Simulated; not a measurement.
# Timings for C5H4F3N: r²SCAN, CCSD(T) and more

C5H4F3N (SMILES FC(F)(F)c1cc[nH]c1) has 13 atoms, and is taken here as neutral and with spin multiplicity 1. A run at the CCSD(T)/def2-SVP level (146 basis functions) needed 50 s, on 4 threads of an Arm Neoverse V1. Every run below took under a minute.

Neighbour distances include: C–F 1.35 Å, C–N 1.37 to 1.38 Å, C–C 1.38 to 1.49 Å, N–H 1.01 Å. Single points, computed with an electronic-structure code. Hardware for each run: 4 threads of an Arm Neoverse V1.

| Method | Basis | Energy (hartree) | Correlation energy (hartree) | HOMO–LUMO gap (eV) | Dipole (D) | Wall time | Notes |
| --- | --- | --- | --- | --- | --- | --- | --- |
| PBE0 | def2-SVPD (221 functions) | −546.28769 | – | 7.11 | 4.71 | 6.6 s | also forces |
| MP2 | def2-TZVPP (335 functions) | −546.39258 | −1.73316 | – | – | 9.9 s | 9 frozen orbitals |
| CCSD(T) | def2-SVP (146 functions) | −545.45535 | −1.44152 | – | – | 50 s | 9 frozen orbitals |

No ratio to PBE0/def2-SVPD is drawn for MP2/def2-TZVPP or CCSD(T)/def2-SVP, since the runs differ in settings.

Another geometry was used too. Neighbour distances include: C–F 1.34 to 1.35 Å, C–N 1.35 to 1.36 Å, C–C 1.37 to 1.48 Å, N–H 1.01 Å. Single point, computed with an electronic-structure code. Settings: def2-SVP (146 functions); no search from other starts. r²SCAN-D4 took 11 s on 2 threads of an AMD EPYC (Zen 3). Result: energy −546.55326 hartree, HOMO–LUMO gap 5.55 eV.

The CCSD(T)/def2-SVP run was launched with `dft run input.yaml --threads 4 --pin off --max-ram 7830MiB --events-out events.jsonl --progress --plain --runs-dir runs`.

Each time is the wall time of a single run on a shared host, where other jobs can slow it. The program was a development build of December 2026, and later builds may differ in speed. Unless noted, its times include a search for a lower state from other starts. The results hold for the settings shown, and need not be converged.
